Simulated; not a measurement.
# GaNHSeCl at 2 levels of theory: results, times and hardware

GaNHSeCl (SMILES Cl[SeH]=[N][Ga]) has 5 atoms, and is taken here as neutral and with spin multiplicity 1. A run at the r²SCAN-D4/def2-SVP level (101 basis functions) needed 1.4 s, on 1 thread of an AMD EPYC 9R45 (Zen 5). Every run below took under ten seconds.

Neighbour distances: Se–Cl 2.26 Å, N–Se 1.64 Å, Ga–N 1.92 Å, Se–H 1.58 Å. Single points, computed with an electronic-structure code. Each run used 1 thread of an AMD EPYC 9R45 (Zen 5).

| Method | Basis | Energy (hartree) | HOMO–LUMO gap (eV) | Wall time | Notes |
| --- | --- | --- | --- | --- | --- |
| r²SCAN-D4 | def2-SVP (101 functions) | −4841.11556 | 2.92 | 1.4 s | no search from other starts |
| HF | STO-3G (51 functions) | −4783.13738 | – | 1.6 s |  |

No cost ratio is given, since the runs differ in settings.

The r²SCAN-D4/def2-SVP run was launched with `dft run input.yaml --threads 1 --pin off --max-ram 2610MiB --events-out events.jsonl --progress --plain --runs-dir runs`.

Times are wall-clock times, each measured once on a shared host, where other jobs can slow it. The program was a development build of December 2026, and later builds may differ in speed. Unless noted, its times include a search for a lower state from other starts. Results belong to these settings; their convergence is not shown here.
